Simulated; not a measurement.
# The cost of calculations on VPt3

The system is a crystal of composition VPt3. A relaxation of cell and atoms at the r²SCAN level (4 atoms, 6×6×6 k mesh) took 31 s, on 1 thread of a virtual AMD Turin (Zen 5). Every run below took under five minutes.

Starting cell: 4 atoms, space group R-3m, edges of 9.235 Å, angles of 17.3°, 15.11 Å³ per atom. Relaxations of cell and atoms, run with an electronic-structure code. Settings: no spin polarisation.

| Method | Basis | k mesh | Relaxed volume (Å³/atom) | Gap (eV) | Wall time | Hardware |
| --- | --- | --- | --- | --- | --- | --- |
| PBE | PAW, 420 eV | 18×18×18 | 15.06 | none | 2.7 min | 4 threads, Intel Xeon Platinum 8259CL (Cascade Lake) |
| r²SCAN | PAW, 500 eV | 6×6×6 | 14.67 | none | 31 s | 1 thread, virtual AMD Turin (Zen 5) |

No cost ratio is given, since the runs differ in hardware and settings.

The r²SCAN run was launched with `dft run input.yaml --threads 1 --pin off --max-ram 3072MiB --backend cpu --events-out ev --progress --plain --runs-dir out`.

Each time is the wall time of a single run on a host shared with other jobs, which makes it rough. The times of the program are those of a development build of December 2026. The results hold for the settings shown, and need not be converged.
